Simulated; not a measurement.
# How long does r²SCAN take for CrSBr?

The system is a periodic cell of composition CrSBr. A run at the r²SCAN level (24 atoms, 8×2×3 k mesh) took 2.4 min, on 4 threads of an Intel Xeon Platinum 8488C (Sapphire Rapids).

Cell: 24 atoms, space group Pmmn, edges of 3.511, 18.985 and 7.916 Å, angles of 90°, 21.98 Å³ per atom. Single points with forces, stress, populations and fields on a grid, run with an electronic-structure code. Settings: an 8×2×3 k mesh; spin-polarised.
- PBEsol (plane waves to 420 eV with PAW): 73 s on 4 threads of an Intel Xeon Platinum 8375C (Ice Lake); gap 0.25 eV, pressure 2.1 GPa, largest force 0.764 eV/Å, net moment 24.00 μB
- r²SCAN (plane waves to 500 eV with PAW): 2.4 min on 4 threads of an Intel Xeon Platinum 8488C (Sapphire Rapids); gap 0.96 eV, pressure 5.6 GPa, largest force 1.129 eV/Å, net moment 24.00 μB

No cost ratio is given, since the runs differ in hardware and settings. The forces show that the atoms are well away from equilibrium.

The r²SCAN run was launched with `dft run input.yaml --threads 4 --pin off --max-ram 9216MiB --backend cpu --events-out ev --progress --plain --runs-dir out`.

Times are wall-clock times, each measured once on a host shared with other jobs, which makes it rough. The times of the program are those of a development build of December 2026. With spin, its times can include a search for a lower state. Gaps are read on the k mesh, which can miss the band edges. Some runs may not have reached the lowest state. The results hold for the settings shown, and need not be converged.
